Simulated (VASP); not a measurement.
# ZnSn3: results and run times by method

The system is a crystal of composition ZnSn3. A relaxation of cell and atoms at the r²SCAN level (4 atoms, 5×5×5 k mesh) took 11 min in VASP, with 1 MPI rank on an AMD EPYC 7R13 (Zen 3).

Starting cell: 4 atoms, space group Fm-3m, edges of 5.234 Å, angles of 60°, 25.34 Å³ per atom. Relaxations of cell and atoms, run with VASP 6.6.1. Settings: a 5×5×5 k mesh; no spin polarisation.

| Method | Basis | Relaxed volume (Å³/atom) | Gap (eV) | Wall time | Hardware |
| --- | --- | --- | --- | --- | --- |
| PBEsol | PAW (Sn_d, Zn), 500 eV | 23.85 | none | 95 s | 1 MPI rank, Intel Xeon (Emerald Rapids) |
| r²SCAN | PAW (Sn_d, Zn), 550 eV | 24.57 | none | 11 min | 1 MPI rank, AMD EPYC 7R13 (Zen 3) |

No cost ratio is given, since the runs differ in hardware and settings. The time of r²SCAN includes a first relaxation with PBE, which took 4.2 min.

Each step of the r²SCAN run was launched with `mpirun -np 1 vasp_std > vasp.out`.

Each time is the wall time of a single run on a shared host, where other jobs can slow it. The results hold for the settings shown, and need not be converged.
